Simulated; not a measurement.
# Timings for CH5BClLiSi: HF and r²SCAN

CH5BClLiSi has 10 atoms, and is taken here as neutral and with spin multiplicity 1. A run at the r²SCAN-D4/def2-SVP level (98 basis functions) finished in 1.8 s, on 2 threads of an Arm Neoverse V2. Every run below took under ten seconds.

Neighbour distances include: B–Cl 1.85 Å, Li–Cl 2.18 Å, B–Si 1.96 Å, B–C 1.45 Å. Single points, computed with an electronic-structure code. Hardware for each run: 2 threads of an Arm Neoverse V2.

| Method | Basis | Energy (hartree) | Wall time | Notes |
| --- | --- | --- | --- | --- |
| r²SCAN-D4 | def2-SVP (98 functions) | −822.83814 | 1.8 s | no search from other starts |
| HF | STO-3G (38 functions) | −812.26615 | 0.14 s |  |

No ratio is drawn from the two times, since the runs differ in settings.

The r²SCAN-D4/def2-SVP run was launched with `dft run input.yaml --threads 2 --pin off --max-ram 4350MiB --events-out events.jsonl --progress --plain --runs-dir runs`.

Times are wall-clock times, each measured once on a shared host, where other jobs can slow it. The program was a development build of December 2026, and later builds may differ in speed. Unless noted, its times include a search for a lower state from other starts. Results belong to these settings; their convergence is not shown here.
